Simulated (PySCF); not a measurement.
# C6H8O3: results and run times by method

C6H8O3 (SMILES C=C(C=COC)C(=O)O) has 17 atoms, and is taken here as neutral and with spin multiplicity 1. An NMR calculation at the B3LYP/def2-SVPD level (253 basis functions) took 40 s in PySCF, on 1 thread of an Arm Neoverse V2.

Neighbour distances: C–O 1.20 to 1.41 Å, C–C 1.33 to 1.50 Å, O–H 0.97 Å, C–H 1.08 to 1.10 Å. NMR calculations, run with PySCF 2.14.0 (with in-house routines). Settings: density fitting. Each one ran with 1 thread of an Arm Neoverse V2.

| Method | Basis | Mean C shielding (ppm) | Mean H shielding (ppm) | HOMO–LUMO gap (eV) | Wall time | Notes |
| --- | --- | --- | --- | --- | --- | --- |
| OPBE | pcSseg-1 (193 functions) | 66.6 | 26.73 | 3.56 | 74 s | also fields on a grid |
| B3LYP | def2-SVPD (253 functions) | 70.5 | 26.99 | 4.99 | 40 s |  |
| PBE0 | pcSseg-1 (193 functions) | 58.8 | 26.76 | 5.45 | 29 s | also field gradients |

No ratio to OPBE/pcSseg-1 is drawn for B3LYP/def2-SVPD or PBE0/pcSseg-1, since the runs differ in settings.

Each time is the wall time of a single run on a shared host, where other jobs can slow it. Results belong to these settings; their convergence is not shown here.
